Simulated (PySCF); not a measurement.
# How long does PBE0 take for C5H10OSe?

C5H10OSe (SMILES COCC1CC[Se]1) has 17 atoms, and is taken here as neutral and with spin multiplicity 1. An NMR calculation at the PBE0/pcSseg-1 level (193 basis functions) needed 30 s in PySCF, on 1 thread of an Arm Neoverse V1.

Neighbour distances: C–Se 1.99 to 2.00 Å, C–O 1.41 Å, C–C 1.52 to 1.53 Å, C–H 1.09 to 1.10 Å. NMR calculations with field gradients, run with PySCF 2.14.0 (with in-house routines). Settings: pcSseg-1 (193 functions); density fitting. Each one ran with 1 thread of an Arm Neoverse V1.
- BLYP (also a triplet excitation): 64 s; mean C shielding 126.1 ppm, mean H shielding 28.41 ppm, HOMO–LUMO gap 3.51 eV
- PBE0: 30 s; mean C shielding 138.8 ppm, mean H shielding 28.44 ppm, HOMO–LUMO gap 5.66 eV

No ratio is drawn from the two times, since the runs differ in settings.

Each time is the wall time of a single run on a shared host, where other jobs can slow it. Results belong to these settings; their convergence is not shown here.
